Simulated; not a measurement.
Timings for C6H7FN2: r²SCAN, CCSD(T) and more

C6H7FN2 (SMILES C=C1C=NC(C)=C(F)N1) has 16 atoms, and is taken here as neutral and with spin multiplicity 1. A run at the CCSD(T)/def2-SVP level (161 basis functions) finished in 42 s, on 2 threads of an AMD EPYC 9R45 (Zen 5).

Neighbour distances include: C–F 1.34 Å, C–N 1.30 to 1.41 Å, C–C 1.36 to 1.50 Å, N–H 1.02 Å. Single points, run with an electronic-structure code. Each one ran with 2 threads of an AMD EPYC 9R45 (Zen 5).

Method   Basis                       Energy (hartree)  Correlation energy (hartree)  Wall time  Notes
MP2      def2-TZVPP (377 functions)  −441.34061        −1.60835                      11 s       9 frozen orbitals
CCSD(T)  def2-SVP (161 functions)    −440.63513        −1.40445                      42 s       9 frozen orbitals

No ratio is drawn from the two times, since the runs differ in settings.

Another geometry was used too. Neighbour distances include: C–F 1.35 Å, C–N 1.28 to 1.40 Å, C–C 1.34 to 1.49 Å, N–H 1.01 Å. Single point, run with an electronic-structure code. Settings: def2-SVP (161 functions); no search from other starts. r²SCAN-D4 took 1.6 s on 2 threads of an AMD EPYC 9R45 (Zen 5). Result: energy −441.59470 hartree, HOMO–LUMO gap 2.64 eV.

The CCSD(T)/def2-SVP run was launched with:
    dft run input.yaml --threads 2 --pin off --max-ram 5220MiB --events-out events.jsonl --progress --plain --runs-dir runs

Times are wall-clock times, each measured once on a host shared with other jobs, which makes it rough. The program was a development build of December 2026, and later builds may differ in speed. Unless noted, its times include a search for a lower state from other starts. The results hold for the settings shown, and need not be converged.
